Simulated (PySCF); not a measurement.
# What PBE and PBE0 cost for C8H21N3Si

C8H21N3Si (SMILES CN(C)[SiH](N(C)C)N1CCCC1) has 33 atoms, and is taken here as neutral and with spin multiplicity 1. An NMR calculation at the PBE0/pcSseg-1 level (316 basis functions) needed 95 s in PySCF, on 2 threads of an Intel Xeon Platinum 8488C (Sapphire Rapids). Every run below took under five minutes.

Neighbour distances include: Si–N 1.73 to 1.74 Å, C–N 1.44 to 1.45 Å, C–C 1.54 Å, Si–H 1.50 Å. NMR calculations, run with PySCF 2.14.0 (with in-house routines). Settings: pcSseg-1 (316 functions); density fitting. Each run used 2 threads of an Intel Xeon Platinum 8488C (Sapphire Rapids).
- PBE: 89 s; mean C shielding 141.6 ppm, mean H shielding 28.68 ppm, HOMO–LUMO gap 4.83 eV
- PBE0 (also field gradients and fields on a grid): 95 s; mean C shielding 147.3 ppm, mean H shielding 28.85 ppm, HOMO–LUMO gap 6.93 eV

No cost ratio is given, since the runs differ in settings.

Times are wall-clock times, each measured once on a shared host, where other jobs can slow it. Results belong to these settings; their convergence is not shown here.
